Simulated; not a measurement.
# The cost of calculations on NaLi6

NaLi6 has 7 atoms, and is taken here with a charge of +1 and with spin multiplicity 1. A run at the CCSD(T)/def2-TZVPP level (146 basis functions) needed 16 s, on 4 threads of an Arm Neoverse V1, building on an earlier run. Every run below took under a minute.

Neighbour distances: Na–Li 3.27 to 3.44 Å, Li–Li 2.55 to 3.17 Å. Single points, run with an electronic-structure code. Settings: no search from other starts. Hardware for each run: 4 threads of an Arm Neoverse V1.

| Method | Basis | Energy (hartree) | Correlation energy (hartree) | HOMO–LUMO gap (eV) | Wall time | Notes |
| --- | --- | --- | --- | --- | --- | --- |
| PBE | def2-TZVP (116 functions) | −207.00433 | – | 1.13 | 0.95 s | started from an earlier run |
| revPBE | def2-TZVP (116 functions) | −207.21745 | – | 1.13 | 1.0 s | started from an earlier run |
| r²SCAN | def2-TZVP (116 functions) | −207.18583 | – | 1.24 | 2.3 s | started from an earlier run; also forces |
| HF | 6-31G (67 functions) | −206.38398 | – | 5.06 | 0.25 s |  |
| HSE06 | def2-TZVP (116 functions) | −207.03264 | – | 1.49 | 1.4 s | started from an earlier run |
| LC-ωPBE | def2-TZVP (116 functions) | −207.09472 | – | 5.21 | 1.2 s | started from an earlier run |
| ωB97M-V | def2-TZVP (116 functions) | −207.16771 | – | 4.69 | 4.9 s | started from an earlier run |
| B2PLYP | def2-TZVP (116 functions) | −207.12916 | – | – | 1.6 s | 1 frozen orbital; started from an earlier run |
| MP2 | def2-TZVP (116 functions) | −206.81906 | −0.41728 | – | 0.50 s | 1 frozen orbital; started from an earlier run |
| RPA@PBE | def2-TZVP (116 functions) | −207.18075 | −0.79739 | – | 1.9 s | 1 frozen orbital; started from an earlier run |
| CCSD(T) | def2-TZVPP (146 functions) | −206.90542 | −0.49995 | – | 16 s | 1 frozen orbital; started from an earlier run |

No ratio to PBE/def2-TZVP is drawn for the higher levels, because of different settings or a start from an earlier run.

The CCSD(T)/def2-TZVPP run was launched with `dft run in.yaml --threads 4 --pin off --events-out ev --progress --plain --max-ram 3916MiB`.

Each time is the wall time of a single run on a host shared with other jobs, which makes it rough. The times of the program are those of a development build of December 2026. The results hold for the settings shown, and need not be converged.
